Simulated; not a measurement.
# Ag3H4 at 3 levels of theory: results, times and hardware

Ag3H4 has 7 atoms, and is taken here with a charge of −1 and with spin multiplicity 3, which need not be its ground state. A run at the PBE0-D4/def2-TZVPD level (156 basis functions) needed 22 s, on 4 threads of an Arm Neoverse N1.

Neighbour distances: Ag–Ag 2.69 to 2.86 Å, Ag–H 1.75 to 2.16 Å, H–H 0.77 Å. Single points, computed with an electronic-structure code. Settings: def2-TZVPD (156 functions); unrestricted; no search from other starts; core potential. Each one ran with 4 threads of an Arm Neoverse N1.
- PBE-D4 (started from an earlier run): 14 s; energy −443.40519 hartree
- r²SCAN-D4 (started from an earlier run): 33 s; energy −443.51933 hartree
- PBE0-D4: 22 s; energy −443.33919 hartree

No ratio to PBE-D4 is drawn for r²SCAN-D4 or PBE0-D4, because of different settings or a start from an earlier run. The highest filled level lies above zero in at least one run, where the extra charge is then held only by the finite basis.

The PBE0-D4 run was launched with `dft run in.yaml --threads 4 --pin off --events-out ev --progress --plain --max-ram 3916MiB`.

Each time is the wall time of a single run on a host shared with other jobs, which makes it rough. The program was a development build of December 2026, and later builds may differ in speed. The results hold for the settings shown, and need not be converged.
